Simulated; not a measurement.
# What PBEsol and HSE06 cost for MoSi47C48

The system is a supercell of composition MoSi47C48 with a charge of +3 per cell. A run at the HSE06 level (96 atoms, 1×1×1 shifted k mesh) took 31 s, on one NVIDIA GB200 GPU and 8 threads of an Arm Neoverse V2. Every run below took under a minute.

Cell: 96 atoms, edges of 9.234, 10.663 and 10.076 Å, angles of 90°, 10.33 Å³ per atom. Single point with forces, populations and analysis of states, computed with an electronic-structure code. Settings: plane waves to 420 eV with PAW; a 1×1×1 shifted k mesh; spin-polarised; symmetry off. HSE06 took 31 s on one NVIDIA GB200 GPU and 8 threads of an Arm Neoverse V2. Result: largest force 0.280 eV/Å.

At one k point in this cell, the results of HSE06 may be off.

Starting cell: 96 atoms, edges of 9.234, 10.663 and 10.076 Å, angles of 90°, 10.33 Å³ per atom. Its atoms' positions may differ from those above. Relaxation of the atoms, computed with an electronic-structure code. Further output: populations. Settings: plane waves to 420 eV with PAW; a 1×1×1 shifted k mesh; spin-polarised; symmetry off. PBEsol took 4.5 s on one NVIDIA GB200 GPU and 8 threads of an Arm Neoverse V2. Result: gap 0.05 eV, net moment 0.86 μB.

The HSE06 run was launched with `dft run in.yaml --threads 8 --pin off --max-ram 118750MiB --runs-dir r --events-out ev --progress --plain --backend cuda --devices 0, --max-vram 170GiB`.

Times are wall-clock times, each measured once on a host shared with other jobs, which makes it rough. Other jobs may have used the GPU too. The program was a development build of December 2026, and later builds may differ in speed. With spin, its times can include a search for a lower state. Gaps lie between the cell's highest filled and lowest empty level on the k mesh. Results belong to these settings; their convergence is not shown here.
